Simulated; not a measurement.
# How long does HSE06 take for Ba16Ti15O48?

The system is a supercell of composition Ba16Ti15O48 with a charge of −4 per cell. A run at the HSE06 level (79 atoms, 1×1×1 k mesh) took 3.2 min, on 8 threads of an Arm Neoverse V1. Every run below took under five minutes.

Cell: 79 atoms, edges of 11.587, 11.587 and 11.270 Å, angles of 60.9°, 60.9° and 58.2°, 13.52 Å³ per atom. Single points with forces, run with an electronic-structure code. Settings: no spin polarisation. Each run used 8 threads of an Arm Neoverse V1.

| Method | Basis | k mesh | Gap (eV) | Largest force (eV/Å) | Wall time |
| --- | --- | --- | --- | --- | --- |
| PBE | PAW (an earlier set), 420 eV | 1×1×1 shifted | 2.49 | 0.081 | 21 s |
| r²SCAN | PAW (an earlier set), 500 eV | 1×1×1 | 2.71 | 0.507 | 22 s |
| HSE06 | PAW (an earlier set), 420 eV | 1×1×1 | 3.86 | 1.081 | 3.2 min |

No ratio to PBE is drawn for r²SCAN or HSE06, since the runs differ in settings.

The HSE06 run was launched with `dft run input.yaml --threads 8 --pin off --max-ram 19783MiB --backend cpu --events-out ev --progress --plain --runs-dir out`.

Times are wall-clock times, each measured once on a host shared with other jobs, which makes it rough. The times of the program are those of a development build of December 2026. Gaps lie between the cell's highest filled and lowest empty level on the k mesh. Results belong to these settings; their convergence is not shown here.
